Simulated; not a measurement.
# Timings for C2H3AlSn: HF and r²SCAN

C2H3AlSn (SMILES [C]1[CH]=[SnH][AlH]1) has 7 atoms, and is taken here as neutral and with spin multiplicity 1. A run at the r²SCAN-D4/def2-SVP level (87 basis functions) took 2.3 s, on 1 thread of an Intel Xeon Platinum 8259CL (Cascade Lake).

Neighbour distances include: Al–Sn 2.60 Å, Sn–C 2.53 Å, Al–C 2.01 Å, C–C 1.24 Å. Single points, computed with an electronic-structure code. Each one ran with 1 thread of an Intel Xeon Platinum 8259CL (Cascade Lake).

| Method | Basis | Energy (hartree) | Wall time | Notes |
| --- | --- | --- | --- | --- |
| r²SCAN-D4 | def2-SVP (87 functions) | −534.52001 | 2.3 s | no search from other starts; core potential |
| HF | STO-3G (49 functions) | −6278.72449 | 1.0 s |  |

No ratio is drawn from the two times, since the runs differ in settings.

The r²SCAN-D4/def2-SVP run was launched with `dft run input.yaml --threads 1 --pin off --max-ram 2610MiB --events-out events.jsonl --progress --plain --runs-dir runs`.

Each time is the wall time of a single run on a host shared with other jobs, which makes it rough. The times of the program are those of a development build of December 2026. Unless noted, its times include a search for a lower state from other starts. The results hold for the settings shown, and need not be converged.
